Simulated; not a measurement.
The cost of calculations on C8H25NSi3

C8H25NSi3 has 37 atoms, and is taken here as neutral and with spin multiplicity 1. A run at the CCSD(T)/def2-SVP level (305 basis functions) finished in 21 s, on one NVIDIA H100 GPU and 2 threads of an AMD EPYC 7R13 (Zen 3), building on an earlier run.

Neighbour distances: Si–N 1.76 to 1.78 Å, Si–C 1.88 to 1.89 Å, Si–H 1.50 Å, C–H 1.10 Å. Single points, run with an electronic-structure code. Hardware for each run: one NVIDIA H100 GPU and 2 threads of an AMD EPYC 7R13 (Zen 3).

Method     Basis                      Energy (hartree)  Correlation energy (hartree)  HOMO–LUMO gap (eV)  Wall time  Notes
PBE-D4     def2-SVP (305 functions)   −1241.79944       –                             5.78                1.9 s      no search from other starts; started from an earlier run
r²SCAN-D4  def2-TZVP (540 functions)  −1243.19467       –                             6.34                2.9 s      no search from other starts; density fitting; started from an earlier run
HSE06-D4   6-31++G** (378 functions)  −1242.46332       –                             –                   3.4 s
PBE0-D4    def2-SVP (305 functions)   −1241.97523       –                             7.91                1.9 s      no search from other starts; started from an earlier run
ωB97M-V    def2-TZVP (540 functions)  −1243.21047       –                             11.10               4.4 s      no search from other starts; density fitting; started from an earlier run
MP2        def2-TZVP (540 functions)  −1241.04627       −1.95227                      –                   3.9 s      24 frozen orbitals; no search from other starts; started from an earlier run
RPA@PBE    def2-TZVP (540 functions)  −1242.28575       −3.32261                      –                   5.5 s      24 frozen orbitals; no search from other starts; started from an earlier run
CCSD(T)    def2-SVP (305 functions)   −1240.23003       −1.85453                      –                   21 s       24 frozen orbitals; no search from other starts; started from an earlier run

No ratio to PBE-D4/def2-SVP is drawn for the higher levels, because of different settings or a start from an earlier run.

Another geometry was used too. Neighbour distances: Si–N 1.71 to 1.89 Å, Si–C 1.79 to 1.98 Å, Si–H 1.50 Å, C–H 1.02 to 1.19 Å. The geometry need not be a minimum. Single point with forces, computed with an electronic-structure code. Settings: 6-31G* (230 functions); no search from other starts. PBE-QIDH (24 frozen orbitals) took 3.5 s on one NVIDIA H100 GPU and 2 threads of an AMD EPYC 7R13 (Zen 3). Result: energy −1241.89051 hartree.

The CCSD(T)/def2-SVP run was launched with:
    dft run in.yaml --threads 2 --pin off --events-out ev --progress --plain --max-ram 31744MiB --backend cuda --devices 0, --max-vram 18GiB

Times are wall-clock times, each measured once on a host shared with other jobs, which makes it rough. Other jobs may have used the GPU too. The program was a development build of December 2026, and later builds may differ in speed. Unless noted, its times include a search for a lower state from other starts. The results hold for the settings shown, and need not be converged.
